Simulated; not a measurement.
# Timings for B4SiN3H9: r²SCAN and PBE0

B4SiN3H9 (SMILES BN1BNBN([SiH3])B1) has 17 atoms, and is taken here as neutral and with spin multiplicity 3, which need not be its ground state. A run at the PBE0/def2-SVPD level (236 basis functions) took 2.0 min, on 2 threads of an Arm Neoverse V2.

Neighbour distances include: Si–N 1.77 Å, B–N 1.42 to 1.45 Å, Si–H 1.49 Å, N–H 1.01 Å. Single point, run with an electronic-structure code. Settings: def2-SVPD (236 functions); unrestricted. PBE0 took 2.0 min on 2 threads of an Arm Neoverse V2. Result: energy −557.89020 hartree.

Another geometry was used too. Neighbour distances include: Si–N 1.76 Å, B–N 1.41 to 1.44 Å, Si–H 1.46 to 1.47 Å, N–H 1.01 Å. Single point, computed with an electronic-structure code. Settings: def2-SVP (161 functions); unrestricted; no search from other starts. r²SCAN-D4 took 17 s on 2 threads of an Arm Neoverse V2. Result: energy −558.14795 hartree.

The PBE0/def2-SVPD run was launched with `dft run input.yaml --threads 2 --pin off --max-ram 5220MiB --events-out events.jsonl --progress --plain --runs-dir runs`.

Each time is the wall time of a single run on a shared host, where other jobs can slow it. The times of the program are those of a development build of December 2026. Unless noted, its times include a search for a lower state from other starts. The results hold for the settings shown, and need not be converged.
